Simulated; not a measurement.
# C2H7AlBe at 2 levels of theory: results, times and hardware

C2H7AlBe has 11 atoms, and is taken here as neutral and with spin multiplicity 1. A run at the r²SCAN-D4/def2-SVP level (90 basis functions) needed 1.8 s, on 2 threads of an Arm Neoverse V1. Every run below took under ten seconds.

Neighbour distances include: Al–C 2.00 Å, Be–Al 2.57 Å, C–C 1.55 Å, Be–C 1.70 Å. Single points, run with an electronic-structure code. Each run used 2 threads of an Arm Neoverse V1.
- r²SCAN-D4 (def2-SVP, 90 functions; no search from other starts): 1.8 s; energy −337.30426 hartree
- HF (STO-3G, 31 functions): 0.12 s; energy −332.31179 hartree

No cost ratio is given, since the runs differ in settings.

The r²SCAN-D4/def2-SVP run was launched with `dft run input.yaml --threads 2 --pin off --max-ram 4350MiB --events-out events.jsonl --progress --plain --runs-dir runs`.

Each time is the wall time of a single run on a host shared with other jobs, which makes it rough. The program was a development build of December 2026, and later builds may differ in speed. Unless noted, its times include a search for a lower state from other starts. Results belong to these settings; their convergence is not shown here.
